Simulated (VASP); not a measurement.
# Timings for TbAs: PBEsol and r²SCAN

The system is a crystal of composition TbAs. A run at the r²SCAN level (2 atoms, 11×11×11 k mesh) finished in 17 min in VASP, with 1 MPI rank on an Intel Xeon 6975P-C (Granite Rapids).

Cell: 2 atoms, space group Fm-3m, edges of 4.120 Å, angles of 60°, 24.73 Å³ per atom. Single points with populations and field gradients, computed with VASP 6.6.1. Settings: an 11×11×11 k mesh; spin-polarised. Each one ran with 1 MPI rank on an Intel Xeon 6975P-C (Granite Rapids).
- PBEsol (plane waves to 520 eV with PAW (As, Tb)): 2.8 min; no gap, pressure −2.3 GPa, net moment 5.97 μB
- r²SCAN (plane waves to 800 eV with PAW (As, Tb)): 17 min; no gap, pressure 0.0 GPa, net moment 6.00 μB

No ratio is drawn from the two times, since the runs differ in settings. The time of r²SCAN includes a first step with PBE, which took 5.8 min.

Each step of the r²SCAN run was launched with `mpirun -np 1 vasp_std > vasp.out`.

Each time is the wall time of a single run on a shared host, where other jobs can slow it. Some runs may not have reached the lowest state. The results hold for the settings shown, and need not be converged.
